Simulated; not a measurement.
# Li32ClF31 at 2 levels of theory: results, times and hardware

The system is a supercell of composition Li32ClF31 with a charge of −1 per cell. A run at the HSE06 level (64 atoms, 1×1×1 shifted k mesh) took 12 s, on one NVIDIA GB200 GPU and 8 threads of an Arm Neoverse V2. Every run below took under a minute.

Cell: 64 atoms, edges of 8.015 Å, angles of 90°, 8.05 Å³ per atom. Single points with forces, populations and analysis of states, run with an electronic-structure code. Settings: a 1×1×1 shifted k mesh; spin-polarised; symmetry off. Each run used one NVIDIA GB200 GPU and 8 threads of an Arm Neoverse V2.
- r²SCAN (plane waves to 500 eV with PAW): 3.2 s; gap 0.10 eV, largest force 0.028 eV/Å, net moment 0.99 μB
- HSE06 (plane waves to 420 eV with PAW): 12 s; gap 0.46 eV, largest force 0.032 eV/Å, net moment 1.00 μB

No cost ratio is given, since the runs differ in settings. At one k point in this cell, the results of HSE06 may be off.

The HSE06 run was launched with `dft run in.yaml --threads 8 --pin off --max-ram 118750MiB --runs-dir r --events-out ev --progress --plain --backend cuda --devices 0, --max-vram 170GiB`.

Each time is the wall time of a single run on a host shared with other jobs, which makes it rough. Other jobs may have used the GPU too. The times of the program are those of a development build of December 2026. With spin, its times can include a search for a lower state. Gaps lie between the cell's highest filled and lowest empty level on the k mesh. The 1×1×1 mesh is coarse, and a denser one would cost more. Results belong to these settings; their convergence is not shown here.
